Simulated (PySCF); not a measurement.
# How long does PBE0 take for CH5NOS?

CH5NOS (SMILES N.O=CS) has 9 atoms, and is taken here as neutral and with spin multiplicity 1. An NMR calculation at the PBE0/pcSseg-2 level (221 basis functions) finished in 34 s in PySCF, on 1 thread of an Arm Neoverse V1. Every run below took under a minute.

Neighbour distances include: C–S 1.76 Å, C–O 1.21 Å, S–H 1.41 Å, N–H 1.02 Å. No bond of normal length joins CH2OS and NH3, which come within 1.79 Å. TDDFT calculation with polarisability, computed with PySCF 2.14.0 (with in-house routines). Settings: def2-SVPD (130 functions); density fitting. CAM-B3LYP (6 singlets and 2 triplets) took 15 s on 1 thread of an Arm Neoverse V1. Result: lowest singlet excitation 4.62 eV, HOMO–LUMO gap 9.22 eV.

The geometry is the same as above. NMR calculation with field gradients, run with PySCF 2.14.0 (with in-house routines). Settings: pcSseg-2 (221 functions); density fitting. PBE0 took 34 s on 1 thread of an Arm Neoverse V1. Result: mean C shielding −21.1 ppm, mean H shielding 25.42 ppm, HOMO–LUMO gap 6.82 eV.

Times are wall-clock times, each measured once on a shared host, where other jobs can slow it. The results hold for the settings shown, and need not be converged.
